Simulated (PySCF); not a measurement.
# The cost of calculations on C5H12Si

C5H12Si (SMILES C=CC[SiH2]CC) has 18 atoms, and is taken here as neutral and with spin multiplicity 1. An NMR calculation at the PBE0/pcSseg-1 level (169 basis functions) finished in 22 s in PySCF, on 1 thread of an Arm Neoverse V1. Every run below took under a minute.

Neighbour distances: Si–C 1.88 to 1.90 Å, C–C 1.34 to 1.53 Å, Si–H 1.50 Å, C–H 1.09 to 1.10 Å. NMR calculations, run with PySCF 2.14.0 (with in-house routines). Settings: pcSseg-1 (169 functions); density fitting. Each run used 1 thread of an Arm Neoverse V1.

| Method | Mean C shielding (ppm) | Mean H shielding (ppm) | HOMO–LUMO gap (eV) | Wall time | Notes |
| --- | --- | --- | --- | --- | --- |
| KT3 | 126.9 | 28.68 | 5.27 | 31 s |  |
| PBE0 | 125.5 | 28.52 | 7.29 | 22 s | continuum solvent, water |

No cost ratio is given, since the runs differ in settings.

Each time is the wall time of a single run on a shared host, where other jobs can slow it. Results belong to these settings; their convergence is not shown here.
